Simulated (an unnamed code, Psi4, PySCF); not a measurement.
# AlAsH3F3: results and run times by method

AlAsH3F3 (SMILES [F][Al-]([F])([F])[AsH3+]) has 8 atoms, and is taken here as neutral and with spin multiplicity 1. A run at the CCSD(T)/def2-TZVPP level (225 basis functions) finished in 3.4 min in the unnamed code, on 4 threads of an Arm Neoverse V1. Every run below took under five minutes.

Neighbour distances: Al–As 2.60 Å, Al–F 1.65 Å, As–H 1.50 Å. Single points, computed with the unnamed code. Each run used 4 threads of an Arm Neoverse V1.

| Method | Basis | Energy (hartree) | Correlation energy (hartree) | HOMO–LUMO gap (eV) | Dipole (D) | Wall time | Notes |
| --- | --- | --- | --- | --- | --- | --- | --- |
| BLYP-D4 | def2-TZVPP (225 functions) | −2780.06079 | – | 6.72 | – | 1.9 s |  |
| revPBE-D4 | def2-TZVPP (225 functions) | −2779.69185 | – | 6.72 | – | 1.9 s |  |
| B97M-V | def2-TZVPP (225 functions) | −2779.44425 | – | 7.29 | – | 10 s |  |
| r²SCAN-D4 | def2-TZVPP (225 functions) | −2779.86953 | – | 7.32 | 5.45 | 5.5 s | also forces |
| CAM-B3LYP-D4 | def2-TZVPP (225 functions) | −2780.09663 | – | 11.37 | – | 3.8 s |  |
| HSE06-D4 | def2-TZVPP (225 functions) | −2779.33433 | – | 8.18 | – | 3.5 s |  |
| PBE0-D4 | def2-TZVPP (225 functions) | −2779.35137 | – | 8.96 | – | 3.3 s |  |
| B2PLYP | def2-TZVPP (225 functions) | −2779.38354 | – | – | – | 5.5 s | 17 frozen orbitals |
| MP2 | def2-QZVPP (420 functions) | −2778.12110 | −1.47854 | – | – | 20 s | 17 frozen orbitals |
| RPA@PBE | def2-TZVPP (225 functions) | −2778.19432 | −1.69723 | – | – | 5.5 s | 17 frozen orbitals |
| CCSD(T) | def2-TZVPP (225 functions) | −2777.73649 | −1.16253 | – | – | 3.4 min | 17 frozen orbitals |

On like hardware and at like settings, B2PLYP/def2-TZVPP took about 2.9 times as long as BLYP-D4/def2-TZVPP, RPA@PBE/def2-TZVPP about 2.9 times and CCSD(T)/def2-TZVPP about 110 times. No ratio to BLYP-D4/def2-TZVPP is drawn for r²SCAN-D4/def2-TZVPP or MP2/def2-QZVPP, since the runs differ in settings.

Another geometry was used too. Neighbour distances: Al–As 2.59 Å, Al–F 1.65 Å, As–H 1.50 Å. Single points, computed with PySCF 2.14.0. Settings: def2-TZVPP (225 functions); density fitting. Each run used 2 threads of an AMD EPYC 9R45 (Zen 5).

| Method | Energy (hartree) | HOMO–LUMO gap (eV) | Dipole (D) | Notes |
| --- | --- | --- | --- | --- |
| PBE-D4 | −2779.26249 | 6.78 | 5.30 |  |
| r²SCAN-D4 | −2779.87030 | 7.40 | 5.41 |  |
| ωB97M-V | −2779.80528 | 13.00 | 5.36 |  |
| PBE-QIDH | −2778.86401 | – | – | 22 frozen orbitals |

Neighbour distances: Al–As 2.59 Å, Al–F 1.65 Å, As–H 1.50 Å. Single points, computed with Psi4 1.11. Settings: density fitting. Each run used 2 threads of an Intel Xeon 6975P-C (Granite Rapids).

| Method | Basis | Energy (hartree) | Correlation energy (hartree) | HOMO–LUMO gap (eV) | Dipole (D) | Notes |
| --- | --- | --- | --- | --- | --- | --- |
| PBE-D4 | def2-TZVPP (225 functions) | −2779.26250 | – | 6.78 | 5.30 |  |
| r²SCAN-D4 | def2-TZVPP (225 functions) | −2779.87020 | – | 7.40 | 5.42 |  |
| ωB97M-V | def2-TZVPP (225 functions) | −2779.80513 | – | 13.02 | 5.35 |  |
| MP2 | def2-QZVPP (420 functions) | −2778.12119 | −1.47812 | – | – | 17 frozen orbitals; density fitting for correlation |

No ratio to PBE-D4/def2-TZVPP is drawn for r²SCAN-D4/def2-TZVPP, ωB97M-V/def2-TZVPP or MP2/def2-QZVPP, since the runs differ in settings.

The CCSD(T)/def2-TZVPP run was launched with `dft run in.yaml --threads 4 --pin off --events-out ev --progress --plain --max-ram 10444MiB`.

Times are wall-clock times, each measured once on a host shared with other jobs, which makes it rough. The unnamed code was a development build of December 2026, and later builds may differ in speed. Unless noted, its times include a search for a lower state from other starts. The results hold for the settings shown, and need not be converged.
